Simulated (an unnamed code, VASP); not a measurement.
# What r²SCAN cost for FeSi16

The system is a supercell of composition FeSi16 with a charge of +1 per cell. A relaxation of the atoms at the r²SCAN level (17 atoms, 2×2×2 k mesh) took 2.0 min in the unnamed code, on 8 threads of an Intel Xeon Platinum 8488C (Sapphire Rapids).

Starting cell: 17 atoms, edges of 7.699 Å, angles of 60°, 18.98 Å³ per atom. Relaxation of the atoms, run with the unnamed code. Further output: populations. Settings: plane waves to 500 eV with PAW; a 2×2×2 k mesh; spin-polarised. r²SCAN took 2.0 min on 8 threads of an Intel Xeon Platinum 8488C (Sapphire Rapids). Result: gap 0.19 eV, net moment 3.00 μB.

Another structure of this composition: 17 atoms, edges of 7.736 Å, angles of 60°, 19.26 Å³ per atom. Single point with forces, stress and populations, computed with VASP 6.6.1. Settings: plane waves to 520 eV with PAW (Fe, Si); a 2×2×2 k mesh; spin-polarised; PBE. Result: no gap, largest force 0.017 eV/Å, net moment 3.00 μB.

The r²SCAN run was launched with `dft run input.yaml --threads 8 --pin off --max-ram 20480MiB --backend cpu --events-out ev --progress --plain --runs-dir out`.

Each time is the wall time of a single run on a shared host, where other jobs can slow it. The unnamed code was a development build of December 2026, and later builds may differ in speed. With spin, its times can include a search for a lower state. Gaps lie between the cell's highest filled and lowest empty level on the k mesh. The 2×2×2 mesh is coarse, and a denser one would cost more. Some runs may not have reached the lowest state. The results hold for the settings shown, and need not be converged.
